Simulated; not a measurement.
Timings for AlSiNH4O: LDA, CCSD(T) and more

AlSiNH4O (SMILES O[SiH]1[NH][AlH]1) has 8 atoms, and is taken here as neutral and with spin multiplicity 1. A run at the CCSD(T)/def2-TZVPP level (202 basis functions) took 46 s, on 2 threads of an Arm Neoverse V2. Every run below took under a minute.

Neighbour distances include: Al–Si 2.30 Å, Si–O 1.65 Å, Si–N 1.74 Å, Al–N 1.79 Å. Single points, run with an electronic-structure code. Each one ran with 2 threads of an Arm Neoverse V2.

Method      Basis                       Energy (hartree)  Correlation energy (hartree)  HOMO–LUMO gap (eV)  Dipole (D)  Wall time  Notes
LDA         def2-TZVPP (202 functions)  −661.22919        –                             3.36                –           1.3 s
revPBE-D4   def2-TZVPP (202 functions)  −664.29356        –                             3.52                –           2.0 s
B97M-V      def2-TZVPP (202 functions)  −664.27311        –                             3.85                –           9.0 s
r²SCAN-D4   def2-TZVPP (202 functions)  −664.31650        –                             3.92                0.89        4.9 s      also forces
HSE06-D4    def2-TZVPP (202 functions)  −664.03834        –                             4.48                –           3.0 s
PBE0-D4     def2-TZVPP (202 functions)  −664.05730        –                             5.24                –           2.6 s
r²SCANh-D4  def2-TZVPP (202 functions)  −664.30430        –                             4.56                –           5.0 s
PBE-QIDH    def2-TZVPP (202 functions)  −663.86075        –                             –                   –           5.5 s      12 frozen orbitals
MP2         def2-QZVPP (374 functions)  −663.33530        −0.69263                      –                   –           14 s       12 frozen orbitals
RPA@PBE     def2-TZVPP (202 functions)  −663.62114        −1.05591                      –                   –           4.8 s      12 frozen orbitals
CCSD(T)     def2-TZVPP (202 functions)  −663.31669        −0.69691                      –                   –           46 s       12 frozen orbitals

With matching settings and hardware, PBE-QIDH/def2-TZVPP took about 4.2 times as long as LDA/def2-TZVPP, RPA@PBE/def2-TZVPP about 3.7 times and CCSD(T)/def2-TZVPP about 35 times. No ratio to LDA/def2-TZVPP is drawn for r²SCAN-D4/def2-TZVPP or MP2/def2-QZVPP, since the runs differ in settings.

The CCSD(T)/def2-TZVPP run was launched with:
    dft run in.yaml --threads 2 --pin off --events-out ev --progress --plain --max-ram 4352MiB

Times are wall-clock times, each measured once on a host shared with other jobs, which makes it rough. The times of the program are those of a development build of December 2026. Unless noted, its times include a search for a lower state from other starts. Results belong to these settings; their convergence is not shown here.
